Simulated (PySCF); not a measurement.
# How long does PBE0 take for C5H7FS?

C5H7FS (SMILES CC1CC(F)=CS1) has 14 atoms, and is taken here as neutral and with spin multiplicity 1. An NMR calculation at the PBE0/pcSseg-1 level (161 basis functions) finished in 23 s in PySCF, on 1 thread of an Arm Neoverse V1. Every run below took under a minute.

Neighbour distances: C–S 1.75 to 1.86 Å, C–F 1.35 Å, C–C 1.33 to 1.53 Å, C–H 1.07 to 1.09 Å. NMR calculations with field gradients, run with PySCF 2.14.0 (with in-house routines). Settings: density fitting. Each one ran with 1 thread of an Arm Neoverse V1.

| Method | Basis | Mean C shielding (ppm) | Mean H shielding (ppm) | HOMO–LUMO gap (eV) | Wall time | Notes |
| --- | --- | --- | --- | --- | --- | --- |
| OLYP | pcseg-1 (137 functions) | 117.5 | 29.26 | 4.19 | 22 s | also a triplet excitation |
| PBE0 | pcSseg-1 (161 functions) | 111.3 | 29.09 | 6.27 | 23 s | also fields on a grid |
| ωB97X | pcSseg-1 (161 functions) | 114.1 | 29.23 | 10.75 | 23 s |  |

No ratio to OLYP/pcseg-1 is drawn for PBE0/pcSseg-1 or ωB97X/pcSseg-1, since the runs differ in settings.

Times are wall-clock times, each measured once on a host shared with other jobs, which makes it rough. The results hold for the settings shown, and need not be converged.
